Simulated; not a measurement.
# InSiHOF: results and run times by method

InSiHOF (SMILES F[SiH][O][In]) has 5 atoms, and is taken here as neutral and with spin multiplicity 2. A run at the CCSD(T)/def2-SVP level (77 basis functions) finished in 12 s, on 1 thread of an Intel Xeon 6975P-C (Granite Rapids). Every run below took under a minute.

Neighbour distances: In–O 2.08 Å, Si–F 1.65 Å, Si–O 1.63 Å, Si–H 1.51 Å. Single points, computed with an electronic-structure code. Settings: unrestricted; core potential. Hardware for each run: 1 thread of an Intel Xeon 6975P-C (Granite Rapids).

| Method | Basis | Energy (hartree) | Correlation energy (hartree) | Dipole (D) | Wall time | Notes |
| --- | --- | --- | --- | --- | --- | --- |
| PBE0 | def2-TZVPD (188 functions) | −655.20085 | – | 3.76 | 9.0 s | also forces |
| MP2 | def2-TZVPP (168 functions) | −654.09786 | −0.85062 | – | 16 s | 11 frozen orbitals |
| CCSD(T) | def2-SVP (77 functions) | −653.44963 | −0.54620 | – | 12 s | 11 frozen orbitals |

No ratio to PBE0/def2-TZVPD is drawn for MP2/def2-TZVPP or CCSD(T)/def2-SVP, since the runs differ in settings.

Another geometry was used too. Neighbour distances: In–O 2.01 Å, Si–F 1.64 Å, Si–O 1.59 Å, Si–H 1.46 Å. Single point, run with an electronic-structure code. Settings: def2-SVP (77 functions); unrestricted; no search from other starts; core potential. r²SCAN-D4 took 2.4 s on 1 thread of an Intel Xeon 6975P-C (Granite Rapids). Result: energy −655.12451 hartree.

The CCSD(T)/def2-SVP run was launched with `dft run input.yaml --threads 1 --pin off --max-ram 2610MiB --events-out events.jsonl --progress --plain --runs-dir runs`.

Each time is the wall time of a single run on a shared host, where other jobs can slow it. The program was a development build of December 2026, and later builds may differ in speed. Unless noted, its times include a search for a lower state from other starts. The results hold for the settings shown, and need not be converged.
